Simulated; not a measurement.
# The cost of calculations on FeCo2Ga

The system is a crystal of composition FeCo2Ga. A relaxation of cell and atoms at the r²SCAN level (4 atoms, 14×14×14 k mesh) took 3.9 min, on 1 thread of an Intel Xeon Platinum 8488C (Sapphire Rapids).

Starting cell: 4 atoms, space group Fm-3m, edges of 4.043 Å, angles of 60°, 11.69 Å³ per atom. Relaxations of cell and atoms, computed with an electronic-structure code. Further output: populations. Settings: a 14×14×14 k mesh; spin-polarised.

| Method | Basis | Relaxed volume (Å³/atom) | Gap (eV) | Net moment (μB) | Wall time | Hardware |
| --- | --- | --- | --- | --- | --- | --- |
| PBE | PAW, 420 eV | 11.69 | none | 5.02 | 1.8 min | 1 thread, Arm Neoverse V1 |
| r²SCAN | PAW, 500 eV | 11.40 | none | 5.17 | 3.9 min | 1 thread, Intel Xeon Platinum 8488C (Sapphire Rapids) |

No cost ratio is given, since the runs differ in hardware and settings.

The r²SCAN run was launched with `dft run input.yaml --threads 1 --pin off --max-ram 2560MiB --backend cpu --events-out ev --progress --plain --runs-dir out`.

Each time is the wall time of a single run on a host shared with other jobs, which makes it rough. The times of the program are those of a development build of December 2026. With spin, its times can include a search for a lower state. Some runs may not have reached the lowest state. The results hold for the settings shown, and need not be converged.
